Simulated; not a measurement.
How long does CCSD(T) take for SnGeH4F?

SnGeH4F (SMILES [F][SnH][GeH3]) has 7 atoms, and is taken here as neutral and with spin multiplicity 2. A run at the CCSD(T)/def2-SVP level (92 basis functions) finished in 2.1 min, on 1 thread of an Arm Neoverse V2.

Neighbour distances: Sn–Ge 2.64 Å, Sn–F 1.94 Å, Sn–H 1.73 Å, Ge–H 1.53 to 1.54 Å. Single points, run with an electronic-structure code. Settings: def2-SVP (92 functions); unrestricted; core potential. Each one ran with 1 thread of an Arm Neoverse V2.

Method   Energy (hartree)  Correlation energy (hartree)  Wall time  Notes
PBE      −2392.77340       –                             9.9 s
SVWN5    −2389.04187       –                             5.7 s
r²SCAN   −2393.22918       –                             25 s
HF       −2390.13476       –                             4.8 s
B3LYP    −2393.31716       –                             15 s
PBE0     −2392.84097       –                             14 s
MP2      −2390.65257       −0.51782                      5.1 s      14 frozen orbitals
CCSD(T)  −2390.69177       −0.55702                      2.1 min    14 frozen orbitals

No ratio to PBE is drawn for the higher levels, because of different settings or searches for a lower state. MP2 gives 93 % of the correlation energy of CCSD(T).

The CCSD(T) run was launched with:
    dft run molecule.yaml --threads 1 --pin off --max-ram 2610MiB --events-out events.jsonl --progress --plain --runs-dir runs

Times are wall-clock times, each measured once on a host shared with other jobs, which makes it rough. The program was a development build of December 2026, and later builds may differ in speed. Unless noted, its times include a search for a lower state from other starts. Results belong to these settings; their convergence is not shown here.
